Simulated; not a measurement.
# Timings for C6H7PS: HF and r²SCAN

C6H7PS (SMILES Cc1cccpc1S) has 15 atoms, and is taken here as neutral and with spin multiplicity 1. A run at the r²SCAN-D4/def2-SVP level (155 basis functions) took 2.0 s, on 2 threads of an Intel Xeon Gold 6455B (Sapphire Rapids).

Neighbour distances include: C–S 1.78 Å, C–P 1.73 to 1.75 Å, C–C 1.38 to 1.50 Å, S–H 1.33 Å. Single points, computed with an electronic-structure code. Hardware for each run: 2 threads of an Intel Xeon Gold 6455B (Sapphire Rapids).

| Method | Basis | Energy (hartree) | HOMO–LUMO gap (eV) | Wall time | Notes |
| --- | --- | --- | --- | --- | --- |
| r²SCAN-D4 | def2-SVP (155 functions) | −971.79897 | 3.50 | 2.0 s | no search from other starts |
| HF | STO-3G (55 functions) | −958.56366 | – | 0.34 s |  |

No ratio is drawn from the two times, since the runs differ in settings.

The r²SCAN-D4/def2-SVP run was launched with `dft run input.yaml --threads 2 --pin off --max-ram 5220MiB --events-out events.jsonl --progress --plain --runs-dir runs`.

Each time is the wall time of a single run on a host shared with other jobs, which makes it rough. The program was a development build of December 2026, and later builds may differ in speed. Unless noted, its times include a search for a lower state from other starts. The results hold for the settings shown, and need not be converged.
